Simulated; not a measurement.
The cost of calculations on C2H6AlFOSi

C2H6AlFOSi (SMILES C=C([SiH3])[O][AlH][F]) has 12 atoms, and is taken here as neutral and with spin multiplicity 1. A run at the CCSD(T)/def2-TZVPP level (292 basis functions) needed 5.6 min, on 4 threads of an Arm Neoverse V1.

Neighbour distances include: Al–F 1.64 Å, Al–O 1.68 Å, Si–C 1.88 Å, C–O 1.36 Å. Single points, computed with an electronic-structure code. Each one ran with 4 threads of an Arm Neoverse V1.

Method     Basis                       Energy (hartree)  Correlation energy (hartree)  HOMO–LUMO gap (eV)  Dipole (D)  Wall time  Notes
PBE-D4     def2-TZVPP (292 functions)  −786.46051        –                             4.41                1.20        3.4 s      also forces
r²SCAN-D4  def2-TZVPP (292 functions)  −786.84977        –                             4.93                1.24        7.0 s      also forces
PBE0-D4    def2-TZVPP (292 functions)  −786.51979        –                             6.34                –           4.4 s
ωB97M-V    def2-TZVPP (292 functions)  −786.90365        –                             10.15               1.38        16 s       also forces
ωB97X-V    def2-TZVPP (292 functions)  −786.85844        –                             10.54               –           11 s
B2PLYP     def2-TZVPP (292 functions)  −786.62069        –                             –                   –           8.0 s      14 frozen orbitals
MP2        def2-QZVPP (548 functions)  −785.72174        −1.08427                      –                   –           33 s       14 frozen orbitals
CCSD(T)    def2-TZVPP (292 functions)  −785.69487        −1.08619                      –                   –           5.6 min    14 frozen orbitals

On like hardware and at like settings, r²SCAN-D4/def2-TZVPP took about 2.1 times as long as PBE-D4/def2-TZVPP, and ωB97M-V/def2-TZVPP about 4.8 times. No ratio to PBE-D4/def2-TZVPP is drawn for the other higher levels, since the runs differ in settings.

The CCSD(T)/def2-TZVPP run was launched with:
    dft run in.yaml --threads 4 --pin off --events-out ev --progress --plain --max-ram 10444MiB

Each time is the wall time of a single run on a shared host, where other jobs can slow it. The program was a development build of December 2026, and later builds may differ in speed. Unless noted, its times include a search for a lower state from other starts. Results belong to these settings; their convergence is not shown here.
